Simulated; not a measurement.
# How long does r²SCAN take for Na8MgMn2O8?

The system is a periodic cell of composition Na8MgMn2O8. A run at the r²SCAN level (19 atoms, 4×4×3 k mesh) needed 12 min, on 2 threads of an Intel Xeon at 2.5 GHz (Skylake/Cascade Lake).

Cell: 19 atoms, space group P1, edges of 5.479, 6.076 and 9.236 Å, angles of 72.6°, 85.2° and 69.8°, 14.49 Å³ per atom. Single points with forces, stress, populations and field gradients, run with an electronic-structure code. Settings: a 4×4×3 k mesh; spin-polarised. Each one ran with 2 threads of an Intel Xeon at 2.5 GHz (Skylake/Cascade Lake).
- PBE (plane waves to 420 eV with PAW): 6.2 min; gap 0.30 eV, pressure −1.7 GPa, largest force 0.660 eV/Å, net moment 8.00 μB
- r²SCAN (plane waves to 500 eV with PAW): 12 min; gap 0.68 eV, pressure −4.1 GPa, largest force 0.790 eV/Å, net moment 8.00 μB

No ratio is drawn from the two times, since the runs differ in settings. The forces show that the atoms are well away from equilibrium.

The r²SCAN run was launched with `dft run input.yaml --threads 2 --pin off --max-ram 5120MiB --backend cpu --events-out ev --progress --plain --runs-dir out`.

Each time is the wall time of a single run on a host shared with other jobs, which makes it rough. The program was a development build of December 2026, and later builds may differ in speed. With spin, its times can include a search for a lower state. Gaps are read on the k mesh, which can miss the band edges. The results hold for the settings shown, and need not be converged.
